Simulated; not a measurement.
# Timings for C3H6FN: PBE, CCSD(T) and more

C3H6FN (SMILES CC(=N)CF) has 11 atoms, and is taken here as neutral and with spin multiplicity 3, which need not be its ground state. A run at the CCSD(T)/cc-pVDZ level (100 basis functions) needed 5.0 min, on 1 thread of an Arm Neoverse V2. Every run below took under ten minutes.

Neighbour distances include: C–F 1.37 Å, C–N 1.26 Å, C–C 1.49 to 1.51 Å, N–H 1.02 Å. Single points, run with an electronic-structure code. Settings: unrestricted. Each run used 1 thread of an Arm Neoverse V2.

| Method | Basis | Energy (hartree) | Correlation energy (hartree) | Wall time | Notes |
| --- | --- | --- | --- | --- | --- |
| PBE | cc-pVDZ (100 functions) | −272.01554 | – | 19 s |  |
| SVWN5 | cc-pVDZ (100 functions) | −270.14275 | – | 11 s |  |
| r²SCAN | cc-pVDZ (100 functions) | −272.19877 | – | 53 s |  |
| HF | cc-pVDZ (100 functions) | −270.83274 | – | 17 s |  |
| B3LYP | 6-31G* (87 functions) | −272.31966 | – | 26 s |  |
| MP2 | cc-pVDZ (100 functions) | −271.53512 | −0.70238 | 16 s | 5 frozen orbitals |
| CCSD(T) | cc-pVDZ (100 functions) | −271.61177 | −0.77903 | 5.0 min | 5 frozen orbitals |

No ratio to PBE/cc-pVDZ is drawn for the higher levels, because of different settings or searches for a lower state. MP2/cc-pVDZ gives 90 % of the correlation energy of CCSD(T)/cc-pVDZ.

The CCSD(T)/cc-pVDZ run was launched with `dft run input.yaml --threads 1 --pin off --max-ram 2610MiB --events-out events.jsonl --progress --plain --runs-dir runs`.

Times are wall-clock times, each measured once on a shared host, where other jobs can slow it. The times of the program are those of a development build of December 2026. Unless noted, its times include a search for a lower state from other starts. The results hold for the settings shown, and need not be converged.
